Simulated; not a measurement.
# How long does CCSDT(Q) take for SiNS?

SiNS has 3 atoms, and is taken here with a charge of +1 and with spin multiplicity 1. A run at the CCSDT(Q)/cc-pVDZ level (50 basis functions) took 41 s, on 1 thread of an AMD EPYC. Every run below took under a minute.

Neighbour distances: N–S 1.57 Å, Si–N 1.59 Å. Single points, run with an electronic-structure code. Settings: cc-pVDZ (50 functions). Each run used 1 thread of an AMD EPYC.

| Method | Energy (hartree) | Correlation energy (hartree) | Wall time | Notes |
| --- | --- | --- | --- | --- |
| PBE | −741.70556 | – | 28 s | unrestricted |
| revPBE | −741.93891 | – | 27 s | unrestricted |
| r²SCAN | −741.99108 | – | 51 s | unrestricted; also forces |
| HF | −740.59092 | – | 12 s | unrestricted |
| B3LYP | −742.11341 | – | 20 s | unrestricted |
| BHLYP | −742.04762 | – | 17 s | unrestricted |
| ωB97M-V | −742.03177 | – | 45 s | unrestricted; also forces |
| B2PLYP | −741.77245 | – | 23 s | 11 frozen orbitals; unrestricted |
| MP2 | −740.89564 | −0.34776 | 4.3 s | 11 frozen orbitals; also forces |
| RPA@PBE | −741.10941 | −0.55370 | 35 s | 11 frozen orbitals; unrestricted |
| SC-NEVPT2(14,8) | −740.85458 | – | 4.7 s | frozen core; no search from other starts; also forces |
| CCSD(T) | −740.95705 | −0.40917 | 8.0 s | no frozen orbitals |
| CCSDT(Q) | −740.94937 | −0.40148 | 41 s | 11 frozen orbitals |

No ratio to PBE is drawn for the higher levels, because of different settings or searches for a lower state. ⟨S²⟩ of the unrestricted determinant reaches 1.03, against 0.00 for a pure spin state. A busy host probably lengthened the run of HF.

The CCSDT(Q) run was launched with `dft run in.yaml --threads 1 --pin off --events-out ev --progress --plain --max-ram 2393MiB`.

Times are wall-clock times, each measured once on a host shared with other jobs, which makes it rough. The program was a development build of December 2026, and later builds may differ in speed. Unless noted, its times include a search for a lower state from other starts. The results hold for the settings shown, and need not be converged.
